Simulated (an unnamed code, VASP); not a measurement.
# Timings for HgCd3Te4: PBE, HSE06 and more

The system is a crystal of composition HgCd3Te4. A run at the HSE06 level (8 atoms, 6×6×4 k mesh) needed 17 min in the unnamed code, on 8 threads of an Intel Xeon Platinum 8259CL (Cascade Lake).

Cell: 8 atoms, space group Cm, edges of 4.595, 7.953 and 7.952 Å, angles of 99.6°, 90° and 106.8°, 34.24 Å³ per atom. Single points with forces and stress, computed with the unnamed code. Settings: no spin polarisation.

| Method | Basis | k mesh | Gap (eV) | Pressure (GPa) | Largest force (eV/Å) | Wall time | Hardware | Notes |
| --- | --- | --- | --- | --- | --- | --- | --- | --- |
| PBEsol | PAW (an earlier set), 420 eV | 6×6×4 | 0.22 | 0.0 | 0.003 | 32 s | 4 threads, Intel Xeon at 2.6 GHz (Ice Lake) |  |
| r²SCAN | PAW (an earlier set), 500 eV | 8×8×6 | 0.74 | 1.3 | 0.005 | 92 s | 4 threads, Intel Xeon 6975P-C (Granite Rapids) |  |
| HSE06 | PAW (an earlier set), 420 eV | 6×6×4 | 1.12 | 1.4 | 0.038 | 17 min | 8 threads, Intel Xeon Platinum 8259CL (Cascade Lake) | also bands on a path and fields on a grid |

No ratio to PBEsol is drawn for r²SCAN or HSE06, since the runs differ in hardware and settings. The gap is 0.90 eV wider with HSE06 than with PBEsol.

Starting cell: 8 atoms, space group Cm, edges of 4.579, 7.931 and 7.931 Å, angles of 99.6°, 90° and 106.8°, 33.95 Å³ per atom. Relaxations of cell and atoms, computed with VASP 6.6.1. Settings: no spin polarisation. Each run used 1 MPI rank on an Intel Xeon (Emerald Rapids).

| Method | Basis | k mesh | Relaxed volume (Å³/atom) | Gap (eV) |
| --- | --- | --- | --- | --- |
| PBE | PAW (Cd, Hg, Te), 500 eV | 8×8×6 | 36.45 | 0.15 |
| r²SCAN | PAW (Cd, Hg, Te), 550 eV | 6×6×4 | 35.38 | 0.64 |

The HSE06 run was launched with `dft run input.yaml --threads 8 --pin off --max-ram 22528MiB --backend cpu --events-out ev --progress --plain --runs-dir out`.

Each time is the wall time of a single run on a shared host, where other jobs can slow it. The times of the unnamed code are those of a development build of December 2026. Gaps are read on the k mesh, which can miss the band edges. Results belong to these settings; their convergence is not shown here.
